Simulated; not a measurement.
# How long does PBE0 take for NiP2H6Br2?

NiP2H6Br2 has 11 atoms, and is taken here with a charge of +1 and with spin multiplicity 2. A run at the PBE0-D4/def2-TZVP level (251 basis functions) took 30 s, on 4 threads of an Intel Xeon Platinum 8488C (Sapphire Rapids). Every run below took under a minute.

Neighbour distances: Ni–Br 2.31 to 2.32 Å, Ni–P 2.16 Å, P–H 1.43 Å. Single points, run with an electronic-structure code. Settings: def2-TZVP (251 functions); unrestricted; no search from other starts. Hardware for each run: 4 threads of an Intel Xeon Platinum 8488C (Sapphire Rapids).

| Method | Energy (hartree) | Wall time | Notes |
| --- | --- | --- | --- |
| PBE-D4 | −7341.51369 | 5.5 s | started from an earlier run |
| r²SCAN-D4 | −7342.73528 | 13 s | started from an earlier run |
| PBE0-D4 | −7341.71360 | 30 s |  |

No ratio to PBE-D4 is drawn for r²SCAN-D4 or PBE0-D4, because of different settings or a start from an earlier run.

The PBE0-D4 run was launched with `dft run in.yaml --threads 4 --pin off --events-out ev --progress --plain --max-ram 8704MiB`.

Each time is the wall time of a single run on a host shared with other jobs, which makes it rough. The program was a development build of December 2026, and later builds may differ in speed. The results hold for the settings shown, and need not be converged.
